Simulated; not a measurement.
# InSi2H4O: results and run times by method

InSi2H4O has 8 atoms, and is taken here with a charge of +1 and with spin multiplicity 1. A run at the r²SCAN-D4/def2-SVP level (96 basis functions) took 2.0 s, on 1 thread of an Intel Xeon Platinum 8488C (Sapphire Rapids).

Neighbour distances include: In–Si 3.14 Å, In–O 2.51 Å, Si–Si 2.36 Å, Si–O 1.72 Å. Single points, computed with an electronic-structure code. Each one ran with 1 thread of an Intel Xeon Platinum 8488C (Sapphire Rapids).
- r²SCAN-D4 (def2-SVP, 96 functions; no search from other starts; core potential): 2.0 s; energy −846.24796 hartree, HOMO–LUMO gap 1.61 eV
- HF (STO-3G, 54 functions): 0.87 s; energy −6330.10669 hartree

No cost ratio is given, since the runs differ in settings.

The r²SCAN-D4/def2-SVP run was launched with `dft run input.yaml --threads 1 --pin off --max-ram 2610MiB --events-out events.jsonl --progress --plain --runs-dir runs`.

Each time is the wall time of a single run on a shared host, where other jobs can slow it. The times of the program are those of a development build of December 2026. Unless noted, its times include a search for a lower state from other starts. The results hold for the settings shown, and need not be converged.
